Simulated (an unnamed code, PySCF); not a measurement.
How long does CCSD(T) take for C3H4F2S?

C3H4F2S (SMILES CC(=S)C(F)F) has 10 atoms, and is taken here as neutral and with spin multiplicity 1. A run at the CCSD(T)/def2-SVP level (108 basis functions) finished in 12 s in the unnamed code, on 2 threads of an Intel Xeon.

Neighbour distances: C–S 1.62 Å, C–F 1.35 Å, C–C 1.49 to 1.52 Å, C–H 1.10 Å. Single points, computed with the unnamed code. Hardware for each run: 2 threads of an Intel Xeon.

Method   Basis                       Energy (hartree)  Correlation energy (hartree)  Wall time  Notes
MP2      def2-TZVPP (253 functions)  −713.62072        −1.15902                      9.3 s      10 frozen orbitals
CCSD(T)  def2-SVP (108 functions)    −712.91547        −0.97155                      12 s       10 frozen orbitals

No cost ratio is given, since the runs differ in settings.

Another geometry was used too. Neighbour distances: C–S 1.62 Å, C–F 1.36 Å, C–C 1.48 to 1.51 Å, C–H 1.09 to 1.10 Å. TDDFT calculation with polarisability, run with PySCF 2.14.0 (with in-house routines). Settings: def2-TZVPP (253 functions); density fitting; ωB97X (1 singlet and 2 triplets). Result: lowest singlet excitation 2.45 eV, HOMO–LUMO gap 8.87 eV.

Another geometry was used too. Neighbour distances: C–S 1.62 Å, C–F 1.36 Å, C–C 1.48 to 1.52 Å, C–H 1.09 to 1.10 Å. Single point, computed with the unnamed code. Settings: def2-SVP (108 functions); no search from other starts. r²SCAN-D4 took 3.0 s on 2 threads of an Intel Xeon. Result: energy −714.03682 hartree.

The CCSD(T)/def2-SVP run was launched with:
    dft run input.yaml --threads 2 --pin off --max-ram 4350MiB --events-out events.jsonl --progress --plain --runs-dir runs

Times are wall-clock times, each measured once on a host shared with other jobs, which makes it rough. The unnamed code was a development build of December 2026, and later builds may differ in speed. Unless noted, its times include a search for a lower state from other starts. The results hold for the settings shown, and need not be converged.
